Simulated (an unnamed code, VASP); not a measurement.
# How long does r²SCAN take for KBaH3?

The system is a crystal of composition KBaH3. A relaxation of cell and atoms at the r²SCAN+rVV10 level (10 atoms, 6×6×4 k mesh) needed 93 s in the unnamed code, on 4 threads of an Arm Neoverse V1.

Starting cell: 10 atoms, space group Cmcm, edges of 6.598, 6.598 and 9.191 Å, angles of 90°, 90° and 145.3°, 22.78 Å³ per atom. Relaxation of cell and atoms, run with the unnamed code. Settings: plane waves to 500 eV with PAW; a 6×6×4 k mesh; no spin polarisation. r²SCAN+rVV10 took 93 s on 4 threads of an Arm Neoverse V1. Result: relaxed volume 23.07 Å³/atom, gap 2.06 eV.

The cell is the same as at the start above. Single point with forces and stress, computed with VASP 6.6.1. Settings: plane waves to 500 eV with PAW (Ba_sv, H, K_sv); a 6×6×2 k mesh; no spin polarisation; PBEsol. Result: gap 1.50 eV, pressure 0.3 GPa, largest force 0.035 eV/Å.

The r²SCAN+rVV10 run was launched with `dft run input.yaml --threads 4 --pin off --max-ram 4608MiB --backend cpu --events-out ev --progress --plain --runs-dir out`.

Times are wall-clock times, each measured once on a shared host, where other jobs can slow it. The unnamed code was a development build of December 2026, and later builds may differ in speed. Gaps are read on the k mesh, which can miss the band edges. Results belong to these settings; their convergence is not shown here.
